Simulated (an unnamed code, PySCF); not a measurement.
# Timings for C5H5N: CCSD(T) and more

C5H5N (SMILES CC#CCC#N) has 11 atoms, and is taken here as neutral and with spin multiplicity 1. A run at the CCSD(T)/def2-SVP level (109 basis functions) finished in 20 s in the unnamed code, on 2 threads of an Intel Xeon at 2.5 GHz (Skylake/Cascade Lake).

Neighbour distances: C–N 1.14 Å, C–C 1.20 to 1.46 Å, C–H 1.09 to 1.10 Å. TDDFT calculations with polarisability, run with PySCF 2.14.0 (with in-house routines). Settings: density fitting. Hardware for each run: 1 thread of an Arm Neoverse V2.

| Method | Basis | Lowest singlet excitation (eV) | HOMO–LUMO gap (eV) | Notes |
| --- | --- | --- | --- | --- |
| revPBE | cc-pVDZ (109 functions) | 6.23 | 6.17 | 3 singlets and 2 triplets; also fields on a grid |
| PBE0 | def2-SVPD (160 functions) | 6.57 | 8.21 | 6 singlets and 2 triplets |
| ωB97X-D | cc-pVDZ (109 functions) | 6.71 | 12.15 | 1 singlet; Tamm–Dancoff |

No ratio to revPBE/cc-pVDZ is drawn for PBE0/def2-SVPD or ωB97X-D/cc-pVDZ, since the runs differ in settings.

Another geometry was used too. Neighbour distances: C–N 1.16 Å, C–C 1.21 to 1.47 Å, C–H 1.10 to 1.11 Å. Single points, computed with the unnamed code. Hardware for each run: 2 threads of an Intel Xeon at 2.5 GHz (Skylake/Cascade Lake).

| Method | Basis | Energy (hartree) | Correlation energy (hartree) | Wall time | Notes |
| --- | --- | --- | --- | --- | --- |
| MP2 | def2-TZVPP (256 functions) | −247.69757 | −0.97519 | 18 s | 6 frozen orbitals |
| CCSD(T) | def2-SVP (109 functions) | −247.32300 | −0.87815 | 20 s | 6 frozen orbitals |

No cost ratio is given, since the runs differ in settings.

Neighbour distances: C–N 1.14 Å, C–C 1.20 to 1.46 Å, C–H 1.09 to 1.10 Å. Single point, run with the unnamed code. Settings: def2-SVP (109 functions); no search from other starts. r²SCAN-D4 took 2.7 s on 2 threads of an Intel Xeon at 2.5 GHz (Skylake/Cascade Lake). Result: energy −247.86650 hartree, HOMO–LUMO gap 6.64 eV.

The CCSD(T)/def2-SVP run was launched with `dft run input.yaml --threads 2 --pin off --max-ram 5220MiB --events-out events.jsonl --progress --plain --runs-dir runs`.

Times are wall-clock times, each measured once on a host shared with other jobs, which makes it rough. The times of the unnamed code are those of a development build of December 2026. Unless noted, its times include a search for a lower state from other starts. Results belong to these settings; their convergence is not shown here.
